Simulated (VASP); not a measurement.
# What LDA and r²SCAN cost for CS2

The system is a crystal of composition CS2. A run at the r²SCAN level (3 atoms, 14×14×14 k mesh) finished in 2.3 min in VASP, with 1 MPI rank on an Intel Xeon. Every run below took under five minutes.

Cell: 3 atoms, space group Fm-3m, edges of 3.672 Å, angles of 60°, 11.67 Å³ per atom. Single points, run with VASP 6.6.1. Settings: a 14×14×14 k mesh; no spin polarisation. Each one ran with 1 MPI rank on an Intel Xeon.
- LDA (plane waves to 600 eV with PAW (C, S)): 41 s; no gap, pressure 16.5 GPa
- r²SCAN (plane waves to 660 eV with PAW (C, S)): 2.3 min; no gap, pressure 26.1 GPa

No cost ratio is given, since the runs differ in settings. The time of r²SCAN includes a first step with PBE, which took 29 s.

Each step of the r²SCAN run was launched with `mpirun -np 1 vasp_std > vasp.out`.

Times are wall-clock times, each measured once on a shared host, where other jobs can slow it. The results hold for the settings shown, and need not be converged.
